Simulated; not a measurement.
CH8BFSi2: results and run times by method

CH8BFSi2 (SMILES B[SiH2][SiH2]CF) has 13 atoms, and is taken here as neutral and with spin multiplicity 1. A run at the CCSD(T)/def2-TZVPP level (289 basis functions) needed 3.2 min, on 4 threads of an Arm Neoverse V2. Every run below took under five minutes.

Neighbour distances include: Si–Si 2.34 Å, Si–C 1.91 Å, B–Si 2.02 Å, C–F 1.44 Å. Single points, run with an electronic-structure code. Each run used 4 threads of an Arm Neoverse V2.

Method     Basis                       Energy (hartree)  Correlation energy (hartree)  HOMO–LUMO gap (eV)  Dipole (D)  Wall time  Notes
PBE-D4     def2-TZVPP (289 functions)  −746.13651        –                             4.59                2.48        2.8 s      also forces
r²SCAN-D4  def2-TZVPP (289 functions)  −746.49348        –                             5.15                2.52        4.9 s      also forces
B3LYP-D4   def2-TZVPP (289 functions)  −746.70281        –                             6.26                2.49        5.5 s      also forces
PBE0-D4    def2-TZVPP (289 functions)  −746.20961        –                             6.63                –           3.4 s
ωB97X-V    def2-TZVPP (289 functions)  −746.49186        –                             10.97               –           9.0 s
B2PLYP     def2-TZVPP (289 functions)  −746.26145        –                             –                   –           6.0 s      13 frozen orbitals
MP2        def2-QZVPP (551 functions)  −745.41209        −0.84247                      –                   –           25 s       13 frozen orbitals
CCSD(T)    def2-TZVPP (289 functions)  −745.42348        −0.87881                      –                   –           3.2 min    13 frozen orbitals

At the same numerical settings on the same kind of machine, r²SCAN-D4/def2-TZVPP took about 1.8 times as long as PBE-D4/def2-TZVPP, and B3LYP-D4/def2-TZVPP about 2.0 times. No ratio to PBE-D4/def2-TZVPP is drawn for the other higher levels, since the runs differ in settings.

The CCSD(T)/def2-TZVPP run was launched with:
    dft run in.yaml --threads 4 --pin off --events-out ev --progress --plain --max-ram 10444MiB

Each time is the wall time of a single run on a shared host, where other jobs can slow it. The program was a development build of December 2026, and later builds may differ in speed. Unless noted, its times include a search for a lower state from other starts. The results hold for the settings shown, and need not be converged.
